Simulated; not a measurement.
What PBE and CCSD(T) cost for CHAlO

CHAlO has 4 atoms, and is taken here with a charge of +1 and with spin multiplicity 4, which need not be its ground state. A run at the CCSD(T)/def2-QZVPP level (214 basis functions) needed 41 s, on 4 threads of an Arm Neoverse V2. Every run below took under five minutes.

Neighbour distances: Al–O 1.60 Å, Al–C 1.86 Å, C–H 1.08 Å. Single points, run with an electronic-structure code. Settings: unrestricted.

Method    Basis                       Energy (hartree)  Correlation energy (hartree)  Wall time  Hardware                                            Notes
PBE       cc-pVDZ (51 functions)      −355.58330        –                             12 s       1 thread, AMD EPYC
revPBE    cc-pVDZ (51 functions)      −355.77095        –                             11 s       1 thread, AMD EPYC
r²SCAN    cc-pVDZ (51 functions)      −355.77624        –                             19 s       1 thread, AMD EPYC
HF        cc-pVDZ (51 functions)      −354.83724        –                             3.5 s      1 thread, AMD EPYC
B3LYP     cc-pVDZ (51 functions)      −355.87685        –                             7.0 s      1 thread, AMD EPYC
PBE0      cc-pVDZ (51 functions)      −355.61647        –                             8.0 s      1 thread, AMD EPYC
ωB97M-V   cc-pVDZ (51 functions)      −355.81092        –                             29 s       1 thread, AMD EPYC
B2PLYP    cc-pVDZ (51 functions)      −355.64000        –                             11 s       1 thread, AMD EPYC                                  7 frozen orbitals
MP2       cc-pVDZ (51 functions)      −355.09363        −0.25644                      3.1 s      1 thread, AMD EPYC                                  7 frozen orbitals; density fitting
RPA@PBE   cc-pVDZ (51 functions)      −355.27804        −0.46599                      17 s       1 thread, AMD EPYC                                  7 frozen orbitals
CCSD(T)   cc-pVDZ (51 functions)      −355.13182        −0.29459                      19 s       1 thread, AMD EPYC                                  7 frozen orbitals
CCSD(T)   cc-pVTZ (108 functions)     −355.26909        −0.37205                      27 s       1 × NVIDIA H100 + 2 threads, AMD EPYC 7R13 (Zen 3)  7 frozen orbitals; also forces
CCSD(T)   def2-QZVPP (214 functions)  −355.30889        −0.39633                      41 s       4 threads, Arm Neoverse V2                          7 frozen orbitals
CCSDT     STO-3G (20 functions)       −350.64909        −0.09079                      5.5 s      1 thread, AMD EPYC                                  7 frozen orbitals
CCSDT(Q)  cc-pVDZ (51 functions)      −355.13356        −0.29632                      2.5 min    1 thread, AMD EPYC                                  7 frozen orbitals

No ratio to PBE/cc-pVDZ is drawn for the higher levels, because of different hardware or settings or searches for a lower state. CCSDT(Q)/cc-pVDZ lies 1.74 millihartree below CCSD(T)/cc-pVDZ.

The CCSD(T)/def2-QZVPP run was launched with:
    dft run in.yaml --threads 4 --pin off --events-out ev --progress --plain --max-ram 9574MiB

Each time is the wall time of a single run on a host shared with other jobs, which makes it rough. Other jobs may have used the GPU too. The times of the program are those of a development build of December 2026. Unless noted, its times include a search for a lower state from other starts. Results belong to these settings; their convergence is not shown here.
